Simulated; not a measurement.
The cost of calculations on CH3Si

CH3Si has 5 atoms, and is taken here as neutral and with spin multiplicity 4, which need not be its ground state. A run at the CCSDT(Q)/cc-pVDZ level (47 basis functions) took 22 s, on 1 thread of an Arm Neoverse V2.

Neighbour distances: Si–C 1.89 Å, C–H 1.09 to 1.10 Å. Single points, run with an electronic-structure code.

Method               Basis                    Energy (hartree)  Correlation energy (hartree)  Wall time  Hardware                                            Notes
PBE                  cc-pVDZ (47 functions)   −329.03365        –                             0.93 s     1 thread, Arm Neoverse V2                           unrestricted
r²SCAN               cc-pVDZ (47 functions)   −329.19483        –                             2.2 s      1 thread, Arm Neoverse V2                           unrestricted
HF                   cc-pVDZ (47 functions)   −328.43319        –                             0.27 s     1 thread, Arm Neoverse V2                           unrestricted
B3LYP                cc-pVDZ (47 functions)   −329.25681        –                             1.2 s      1 thread, Arm Neoverse V2                           unrestricted
PBE0                 cc-pVDZ (47 functions)   −329.07284        –                             1.3 s      1 thread, Arm Neoverse V2                           unrestricted
ωB97M-V              cc-pVDZ (47 functions)   −329.18160        –                             5.5 s      1 thread, Arm Neoverse V2                           unrestricted
B2PLYP               cc-pVDZ (47 functions)   −329.06286        –                             1.4 s      1 thread, Arm Neoverse V2                           6 frozen orbitals; unrestricted
RPA@PBE              cc-pVDZ (47 functions)   −328.77769        −0.36114                      1.2 s      1 thread, Arm Neoverse V2                           6 frozen orbitals; unrestricted
FIC-NEVPT4(SD)(7,5)  6-31G (28 functions)     −328.51674        –                             0.87 s     1 thread, Arm Neoverse V2                           frozen core; restricted open-shell
CCSD(T)              cc-pVDZ (47 functions)   −328.66129        −0.22809                      0.90 s     1 thread, Arm Neoverse V2                           6 frozen orbitals; unrestricted
CCSD(T)              cc-pVTZ (106 functions)  −328.73030        −0.27442                      14 s       1 × NVIDIA H100 + 2 threads, AMD EPYC 7R13 (Zen 3)  6 frozen orbitals; unrestricted; also forces
CCSDT(Q)             cc-pVDZ (47 functions)   −328.66248        −0.22929                      22 s       1 thread, Arm Neoverse V2                           6 frozen orbitals; unrestricted

No ratio to PBE/cc-pVDZ is drawn for the higher levels, because of different hardware or settings or searches for a lower state. CCSDT(Q)/cc-pVDZ lies 1.19 millihartree below CCSD(T)/cc-pVDZ. A busy host probably lengthened the run of CCSD(T)/cc-pVTZ.

The CCSDT(Q)/cc-pVDZ run was launched with:
    dft run in.yaml --threads 1 --pin off --events-out ev --progress --plain --max-ram 2393MiB

Times are wall-clock times, each measured once on a shared host, where other jobs can slow it. Other jobs may have used the GPU too. The program was a development build of December 2026, and later builds may differ in speed. Unless noted, its times include a search for a lower state from other starts. Results belong to these settings; their convergence is not shown here.
